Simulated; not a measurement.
# How long does r²SCAN take for C2H3SbSi?

C2H3SbSi has 7 atoms, and is taken here as neutral and with spin multiplicity 1. A run at the r²SCAN-D4/def2-SVP level (87 basis functions) finished in 2.5 s, on 1 thread of an Intel Xeon Platinum 8259CL (Cascade Lake).

Neighbour distances: C–Sb 1.86 Å, Si–C 1.76 Å, C–H 1.07 to 1.08 Å. No bond of normal length joins CHSb and CH2Si, which come within 3.44 Å. Single points, computed with an electronic-structure code. Hardware for each run: 1 thread of an Intel Xeon Platinum 8259CL (Cascade Lake).
- r²SCAN-D4 (def2-SVP, 87 functions; no search from other starts; core potential): 2.5 s; energy −607.42170 hartree, HOMO–LUMO gap 2.10 eV
- HF (STO-3G, 49 functions): 1.1 s; energy −6613.22816 hartree

No cost ratio is given, since the runs differ in settings.

The r²SCAN-D4/def2-SVP run was launched with `dft run input.yaml --threads 1 --pin off --max-ram 2610MiB --events-out events.jsonl --progress --plain --runs-dir runs`.

Each time is the wall time of a single run on a shared host, where other jobs can slow it. The times of the program are those of a development build of December 2026. Unless noted, its times include a search for a lower state from other starts. Results belong to these settings; their convergence is not shown here.
